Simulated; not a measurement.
# SnSi2S: results and run times by method

SnSi2S has 4 atoms, and is taken here with a charge of +1 and with spin multiplicity 2. A run at the r²SCAN-D4/def2-SVP level (80 basis functions) finished in 15 s, on 1 thread of an Arm Neoverse V2. Every run below took under a minute.

Neighbour distances: Sn–S 2.27 Å, Si–Si 2.25 Å. No bond of normal length joins SnS and Si2, which come within 2.72 Å. Single points, run with an electronic-structure code. Settings: unrestricted. Hardware for each run: 1 thread of an Arm Neoverse V2.

| Method | Basis | Energy (hartree) | Wall time | Notes |
| --- | --- | --- | --- | --- |
| r²SCAN-D4 | def2-SVP (80 functions) | −1190.84434 | 15 s | no search from other starts; core potential |
| HF | STO-3G (54 functions) | −6927.41899 | 14 s |  |

No cost ratio is given, since the runs differ in settings. ⟨S²⟩ of the unrestricted determinant reaches 0.92, against 0.75 for a pure spin state.

The r²SCAN-D4/def2-SVP run was launched with `dft run input.yaml --threads 1 --pin off --max-ram 2610MiB --events-out events.jsonl --progress --plain --runs-dir runs`.

Times are wall-clock times, each measured once on a shared host, where other jobs can slow it. The program was a development build of December 2026, and later builds may differ in speed. Unless noted, its times include a search for a lower state from other starts. Results belong to these settings; their convergence is not shown here.
